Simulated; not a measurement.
# C4H7N: results and run times by method

C4H7N (SMILES CCCC#N) has 12 atoms, and is taken here as neutral and with spin multiplicity 3, which need not be its ground state. A run at the CCSD(T)/cc-pVDZ level (105 basis functions) finished in 2.5 min, on 1 thread of an Intel Xeon 6975P-C (Granite Rapids). Every run below took under five minutes.

Neighbour distances: C–N 1.15 Å, C–C 1.45 to 1.53 Å, C–H 1.09 Å. Single points, computed with an electronic-structure code. Settings: cc-pVDZ (105 functions); unrestricted. Each run used 1 thread of an Intel Xeon 6975P-C (Granite Rapids).

| Method | Energy (hartree) | Correlation energy (hartree) | Wall time | Notes |
| --- | --- | --- | --- | --- |
| BLYP | −211.02803 | – | 28 s |  |
| PBE | −210.85236 | – | 27 s |  |
| r²SCAN | −211.01592 | – | 61 s |  |
| HF | −209.79986 | – | 22 s |  |
| B3LYP | −211.14043 | – | 29 s |  |
| CAM-B3LYP | −211.01561 | – | 36 s |  |
| PBE0 | −210.88697 | – | 37 s |  |
| B2PLYP | −210.89647 | – | 37 s | 5 frozen orbitals |
| MP2 | −210.43921 | −0.63935 | 23 s | 5 frozen orbitals |
| CCSD(T) | −210.53378 | −0.73392 | 2.5 min | 5 frozen orbitals |

No ratio to PBE is drawn for the higher levels, because of different settings or searches for a lower state. MP2 gives 87 % of the correlation energy of CCSD(T).

The CCSD(T) run was launched with `dft run in.yaml --threads 1 --pin off --max-ram 3480MiB --events-out events.jsonl --progress --plain --runs-dir runs`.

Each time is the wall time of a single run on a shared host, where other jobs can slow it. The times of the program are those of a development build of December 2026. Unless noted, its times include a search for a lower state from other starts. The results hold for the settings shown, and need not be converged.
